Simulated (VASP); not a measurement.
# What AM05 and r²SCAN cost for LaRuSi3

The system is a crystal of composition LaRuSi3. A relaxation of cell and atoms at the r²SCAN level (5 atoms, 12×12×12 k mesh) needed 67 min in VASP, with 2 MPI ranks on an AMD EPYC 9R45 (Zen 5).

Starting cell: 5 atoms, space group I4mm, edges of 5.824 Å, angles of 137°, 137° and 62.4°, 18.13 Å³ per atom. Relaxations of cell and atoms, run with VASP 6.6.1. Settings: plane waves to 600 eV with PAW (La, Ru_pv, Si); a 12×12×12 k mesh; no spin polarisation.

| Method | Relaxed volume (Å³/atom) | Gap (eV) | Wall time | Hardware |
| --- | --- | --- | --- | --- |
| AM05 | 17.60 | none | 15 min | 2 MPI ranks, Intel Xeon 6975P-C (Granite Rapids) |
| PBEsol | 17.71 | none | 16 min | 2 MPI ranks, Intel Xeon 6975P-C (Granite Rapids) |
| r²SCAN | 18.12 | none | 67 min | 2 MPI ranks, AMD EPYC 9R45 (Zen 5) |

No ratio to AM05 is drawn for r²SCAN, since the runs differ in hardware. The cell relaxes to 18.12 Å³ per atom with r²SCAN, against 17.60 with AM05.

The r²SCAN run was launched with `mpirun -np 2 vasp_std > vasp.out`.

Each time is the wall time of a single run on a host shared with other jobs, which makes it rough. Results belong to these settings; their convergence is not shown here.
